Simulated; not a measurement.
# How long does PBE0 take for C4H12AsN?

C4H12AsN has 18 atoms, and is taken here with a charge of +1 and with spin multiplicity 2. A run at the PBE0-D4/def2-TZVP level (275 basis functions) needed 18 s, on one NVIDIA H100 GPU and 2 threads of an AMD EPYC 7R13 (Zen 3).

Neighbour distances: As–N 1.91 Å, C–As 1.97 Å, C–N 1.45 Å, C–H 1.10 to 1.11 Å. Single points, run with an electronic-structure code. Settings: def2-TZVP (275 functions); unrestricted; no search from other starts. Hardware for each run: one NVIDIA H100 GPU and 2 threads of an AMD EPYC 7R13 (Zen 3).

| Method | Energy (hartree) | Wall time | Notes |
| --- | --- | --- | --- |
| PBE-D4 | −2449.45468 | 17 s | started from an earlier run |
| HF | −2446.92110 | 18 s | started from an earlier run |
| PBE0-D4 | −2449.54543 | 18 s |  |

No ratio to PBE-D4 is drawn for PBE0-D4, since the runs differ in settings. A busy host probably lengthened the runs of PBE-D4, HF and PBE0-D4.

The starting geometry is the same as above. Geometry optimisation, run with an electronic-structure code. Settings: def2-SVP (162 functions); unrestricted; no search from other starts. r²SCAN-D4 took 75 s on 2 threads of an AMD EPYC 7R13 (Zen 3). Result: energy −2449.43817 hartree.

The PBE0-D4/def2-TZVP run was launched with `dft run in.yaml --threads 2 --pin off --events-out ev --progress --plain --max-ram 32768MiB --backend cuda --devices 0, --max-vram 18GiB`.

Times are wall-clock times, each measured once on a shared host, where other jobs can slow it. Other jobs may have used the GPU too. The program was a development build of December 2026, and later builds may differ in speed. Results belong to these settings; their convergence is not shown here.
